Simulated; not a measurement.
# HfB7: results and run times by method

HfB7 has 8 atoms, and is taken here with a charge of −1 and with spin multiplicity 3, which need not be its ground state. A run at the CCSD(T)/def2-SVPD level (175 basis functions) needed 6.6 min, on 4 threads of an Intel Xeon Platinum 8488C (Sapphire Rapids), building on an earlier run. Every run below took under ten minutes.

Neighbour distances: Hf–B 2.19 to 2.51 Å, B–B 1.58 to 1.93 Å. Single points, run with an electronic-structure code. Settings: unrestricted; no search from other starts; core potential; started from an earlier run. Hardware for each run: 4 threads of an Intel Xeon Platinum 8488C (Sapphire Rapids).

| Method | Basis | Energy (hartree) | Correlation energy (hartree) | Wall time | Notes |
| --- | --- | --- | --- | --- | --- |
| PBE-D4 | def2-TZVPD (302 functions) | −221.58395 | – | 13 s |  |
| revPBE-D4 | def2-TZVPD (302 functions) | −221.86832 | – | 21 s |  |
| B97M-V | def2-TZVPD (302 functions) | −221.92358 | – | 49 s |  |
| r²SCAN-D4 | def2-TZVPD (302 functions) | −221.72527 | – | 28 s |  |
| PBE0-D4 | def2-TZVPD (302 functions) | −221.55883 | – | 33 s |  |
| MP2 | def2-TZVPD (302 functions) | −220.96529 | −0.97557 | 25 s | 7 frozen orbitals |
| CCSD(T) | def2-SVPD (175 functions) | −220.72110 | −0.91889 | 6.6 min | 7 frozen orbitals |

No ratio to PBE-D4/def2-TZVPD is drawn for the higher levels, because of different settings or a start from an earlier run. ⟨S²⟩ of the unrestricted determinant reaches 3.03, against 2.00 for a pure spin state. The T1 diagnostic reaches 0.071, so coupled cluster is less dependable here than usual.

The CCSD(T)/def2-SVPD run was launched with `dft run in.yaml --threads 4 --pin off --events-out ev --progress --plain --max-ram 4787MiB`.

Each time is the wall time of a single run on a shared host, where other jobs can slow it. The program was a development build of December 2026, and later builds may differ in speed. Results belong to these settings; their convergence is not shown here.
